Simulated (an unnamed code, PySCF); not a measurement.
# C5H6 at 3 levels of theory: results, times and hardware

C5H6 (SMILES C#CCC=C) has 11 atoms, and is taken here as neutral and with spin multiplicity 1. An NMR calculation at the PBE0/pcSseg-1 level (115 basis functions) needed 5.0 s in PySCF, on 1 thread of an Intel Xeon 6975P-C (Granite Rapids).

Neighbour distances: C–C 1.20 to 1.50 Å, C–H 1.05 to 1.10 Å. NMR calculations, run with PySCF 2.14.0 (with in-house routines). Settings: density fitting. Hardware for each run: 1 thread of an Intel Xeon 6975P-C (Granite Rapids).
- OLYP (cc-pVDZ, 100 functions): 6.1 s; mean C shielding 113.5 ppm, mean H shielding 27.83 ppm, HOMO–LUMO gap 5.62 eV
- PBE0 (pcSseg-1, 115 functions; also field gradients): 5.0 s; mean C shielding 95.6 ppm, mean H shielding 27.64 ppm, HOMO–LUMO gap 7.79 eV

No cost ratio is given, since the runs differ in settings.

Neighbour distances: C–C 1.20 to 1.50 Å, C–H 1.05 to 1.10 Å. Single point, computed with the unnamed code. Settings: def2-SVP (100 functions); no search from other starts. r²SCAN-D4 result: energy −193.76992 hartree.

The r²SCAN-D4/def2-SVP run was launched with `dft run input.yaml --threads 2 --pin off --max-ram 4350MiB --events-out events.jsonl --progress --plain --runs-dir runs`.

Each time is the wall time of a single run on a host shared with other jobs, which makes it rough. The unnamed code was a development build of December 2026. The results hold for the settings shown, and need not be converged.
